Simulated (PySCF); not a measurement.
# How long does B3LYP take for C4H4O?

C4H4O (SMILES [CH]1C=CO[CH-]1) has 9 atoms, and is taken here with a charge of −1 and with spin multiplicity 2. A run at the B3LYP-D3(BJ)/ma-def2-TZVP level (199 basis functions) finished in 24 s in PySCF, on 1 thread of an Intel Xeon 6985P-C. Every run below took under a minute.

Neighbour distances: C–O 1.40 Å, C–C 1.40 to 1.41 Å, C–H 1.09 Å. Single points, run with PySCF 2.14.0 (with in-house routines). Settings: ma-def2-TZVP (199 functions); unrestricted; density fitting. Each run used 1 thread of an Intel Xeon 6985P-C.
- B3LYP-D3(BJ): 24 s; energy −230.07694 hartree
- PBE0-D3(BJ) (also fields on a grid): 27 s; energy −229.79746 hartree

No cost ratio is given, since the runs differ in settings. The highest filled level lies above zero in at least one run, where the extra charge is then held only by the finite basis.

Each time is the wall time of a single run on a shared host, where other jobs can slow it. The results hold for the settings shown, and need not be converged.
